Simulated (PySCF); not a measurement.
# C3H3O3: results and run times by method

C3H3O3 (SMILES [O+]#COC=CO) has 9 atoms, and is taken here with a charge of +1 and with spin multiplicity 1. A run at the PBE0-D3(BJ)/def2-TZVP level (204 basis functions) took 6.9 s in PySCF, on 1 thread of an AMD EPYC 7B13 (Zen 3).

Neighbour distances: C–O 1.13 to 1.45 Å, C–C 1.33 Å, O–H 0.97 Å, C–H 1.08 to 1.09 Å. Single points, computed with PySCF 2.14.0 (with in-house routines). Settings: def2-TZVP (204 functions); density fitting. Each one ran with 1 thread of an AMD EPYC 7B13 (Zen 3).

| Method | Energy (hartree) | HOMO–LUMO gap (eV) | Wall time |
| --- | --- | --- | --- |
| r²SCAN-D3(BJ) | −341.40987 | 4.38 | 26 s |
| M06-2X | −341.44493 | 8.64 | 15 s |
| PBE0-D3(BJ) | −341.20946 | 6.26 | 6.9 s |
| TPSSh-D3(BJ) | −341.59335 | 5.02 | 14 s |

At the same numerical settings on the same kind of machine, TPSSh-D3(BJ) took about 0.56 times as long as r²SCAN-D3(BJ). A ratio under one can come from fewer iterations or a quieter host. No ratio to r²SCAN-D3(BJ) is drawn for PBE0-D3(BJ), since the runs differ in settings.

Each time is the wall time of a single run on a host shared with other jobs, which makes it rough. Results belong to these settings; their convergence is not shown here.
